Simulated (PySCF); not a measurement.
# Timings for C3H5Cl3OSi: HCTH407 and PBE0

C3H5Cl3OSi (SMILES C=C(O[SiH3])C(Cl)(Cl)Cl) has 13 atoms, and is taken here as neutral and with spin multiplicity 1. An NMR calculation at the PBE0/pcSseg-1 level (189 basis functions) took 27 s in PySCF, on 1 thread of an Arm Neoverse V2. Every run below took under a minute.

Neighbour distances include: C–Cl 1.76 to 1.78 Å, Si–O 1.64 Å, C–O 1.34 Å, C–C 1.32 to 1.51 Å. NMR calculations, run with PySCF 2.14.0 (with in-house routines). Settings: density fitting. Each one ran with 1 thread of an Arm Neoverse V2.

| Method | Basis | Mean C shielding (ppm) | Mean H shielding (ppm) | HOMO–LUMO gap (eV) | Wall time | Notes |
| --- | --- | --- | --- | --- | --- | --- |
| HCTH407 | aug-cc-pVDZ (245 functions) | 74.6 | 26.72 | 4.54 | 56 s |  |
| PBE0 | pcSseg-1 (189 functions) | 61.2 | 26.71 | 6.80 | 27 s | also field gradients |

No cost ratio is given, since the runs differ in settings.

Each time is the wall time of a single run on a host shared with other jobs, which makes it rough. The results hold for the settings shown, and need not be converged.
